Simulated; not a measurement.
# The cost of calculations on GaBGeH2Cl

GaBGeH2Cl has 6 atoms, and is taken here as neutral and with spin multiplicity 2. A run at the r²SCAN-D4/def2-SVP level (106 basis functions) finished in 4.5 s, on 2 threads of an Intel Xeon Platinum 8488C (Sapphire Rapids). Every run below took under a minute.

Neighbour distances include: Ga–Ge 2.99 Å, Ga–Cl 2.13 Å, B–Ge 1.99 Å, Ga–B 2.12 Å. Single points, computed with an electronic-structure code. Settings: unrestricted. Hardware for each run: 2 threads of an Intel Xeon Platinum 8488C (Sapphire Rapids).
- r²SCAN-D4 (def2-SVP, 106 functions; no search from other starts): 4.5 s; energy −4487.35105 hartree
- HF (STO-3G, 52 functions): 35 s; energy −4432.75036 hartree

No cost ratio is given, since the runs differ in settings. ⟨S²⟩ of the unrestricted determinant reaches 1.49, against 0.75 for a pure spin state.

The r²SCAN-D4/def2-SVP run was launched with `dft run input.yaml --threads 2 --pin off --max-ram 4350MiB --events-out events.jsonl --progress --plain --runs-dir runs`.

Times are wall-clock times, each measured once on a host shared with other jobs, which makes it rough. The times of the program are those of a development build of December 2026. Unless noted, its times include a search for a lower state from other starts. The results hold for the settings shown, and need not be converged.
